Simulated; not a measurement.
How long does PBE0 take for C7H4ClN?

C7H4ClN (SMILES N#Cc1cccc(Cl)c1) has 13 atoms, and is taken here as neutral and with spin multiplicity 3, which need not be its ground state. A run at the PBE0/def2-SVPD level (219 basis functions) took 15 s, on 4 threads of an Arm Neoverse V1. Every run below took under a minute.

Neighbour distances: C–Cl 1.74 Å, C–N 1.17 Å, C–C 1.40 to 1.44 Å, C–H 1.10 Å. Single point, computed with an electronic-structure code. Settings: def2-SVPD (219 functions); unrestricted. PBE0 took 15 s on 4 threads of an Arm Neoverse V1. Result: energy −783.06183 hartree.

Another geometry was used too. Neighbour distances: C–Cl 1.73 Å, C–N 1.15 Å, C–C 1.38 to 1.42 Å, C–H 1.08 Å. Single point, run with an electronic-structure code. Settings: def2-SVP (150 functions); unrestricted; no search from other starts. r²SCAN-D4 took 5.4 s on 4 threads of an Arm Neoverse V1. Result: energy −783.35816 hartree.

The PBE0/def2-SVPD run was launched with:
    dft run input.yaml --threads 4 --pin off --max-ram 7830MiB --events-out events.jsonl --progress --plain --runs-dir runs

Each time is the wall time of a single run on a host shared with other jobs, which makes it rough. The times of the program are those of a development build of December 2026. Unless noted, its times include a search for a lower state from other starts. The results hold for the settings shown, and need not be converged.
